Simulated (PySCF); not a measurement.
The cost of calculations on C8H7N

C8H7N (SMILES C=C=Cc1ccccn1) has 16 atoms, and is taken here as neutral and with spin multiplicity 1. A TDDFT calculation at the B3LYP/def2-SVPD level (236 basis functions) took 27 s in PySCF, on 1 thread of an Intel Xeon 6975P-C (Granite Rapids).

Neighbour distances: C–N 1.33 to 1.34 Å, C–C 1.31 to 1.47 Å, C–H 1.09 to 1.10 Å. TDDFT calculation with polarisability, run with PySCF 2.14.0 (with in-house routines). Settings: def2-SVPD (236 functions); density fitting; continuum solvent, chloroform. B3LYP (6 singlets) took 27 s on 1 thread of an Intel Xeon 6975P-C (Granite Rapids). Result: lowest singlet excitation 4.67 eV, HOMO–LUMO gap 5.17 eV.

The geometry is the same as above. NMR calculation, computed with PySCF 2.14.0 (with in-house routines). Settings: pcSseg-1 (188 functions); density fitting; continuum solvent, tetrahydrofuran. PBE0 took 18 s on 1 thread of an Intel Xeon 6975P-C (Granite Rapids). Result: mean C shielding 43.8 ppm, mean H shielding 24.11 ppm, HOMO–LUMO gap 5.57 eV.

Times are wall-clock times, each measured once on a shared host, where other jobs can slow it. The results hold for the settings shown, and need not be converged.
